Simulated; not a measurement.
Si2H3SCl2F: results and run times by method

Si2H3SCl2F (SMILES F[SiH](Cl)S[SiH2]Cl) has 9 atoms, and is taken here as neutral and with spin multiplicity 1. A run at the CCSD(T)/def2-TZVPP level (283 basis functions) needed 6.5 s, on one NVIDIA H100 GPU and 2 threads of an AMD EPYC 7R13 (Zen 3). Every run below took under ten seconds.

Neighbour distances: Si–Cl 2.03 to 2.05 Å, Si–S 2.11 to 2.14 Å, Si–F 1.59 Å, Si–H 1.47 to 1.48 Å. Single points, computed with an electronic-structure code. Each run used one NVIDIA H100 GPU and 2 threads of an AMD EPYC 7R13 (Zen 3).

Method     Basis                       Energy (hartree)  Correlation energy (hartree)  HOMO–LUMO gap (eV)  Dipole (D)  Wall time  Notes
PBE-D4     def2-TZVPP (283 functions)  −1998.62842       –                             5.64                1.22        5.5 s      also forces
r²SCAN-D4  def2-TZVPP (283 functions)  −1999.38926       –                             6.27                1.28        4.6 s      also forces
B3LYP-D4   def2-TZVPP (283 functions)  −1999.66598       –                             7.32                1.35        3.9 s      also forces
PBE0-D4    def2-TZVPP (283 functions)  −1998.79324       –                             7.74                –           4.9 s
ωB97X-V    def2-TZVPP (283 functions)  −1999.24213       –                             12.17               –           7.5 s
B2PLYP     def2-TZVPP (283 functions)  −1998.88371       –                             –                   –           8.5 s      26 frozen orbitals
MP2        def2-QZVPP (497 functions)  −1997.12248       −1.13628                      –                   –           6.0 s      26 frozen orbitals
CCSD(T)    def2-TZVPP (283 functions)  −1997.07197       −1.14548                      –                   –           6.5 s      26 frozen orbitals

No ratio to PBE-D4/def2-TZVPP is drawn for the higher levels, because of different settings or a GPU on a shared host.

The CCSD(T)/def2-TZVPP run was launched with:
    dft run in.yaml --threads 2 --pin off --events-out ev --progress --plain --max-ram 32768MiB --backend cuda --devices 0, --max-vram 18GiB

Times are wall-clock times, each measured once on a host shared with other jobs, which makes it rough. Other jobs may have used the GPU too. The times of the program are those of a development build of December 2026. Unless noted, its times include a search for a lower state from other starts. The results hold for the settings shown, and need not be converged.
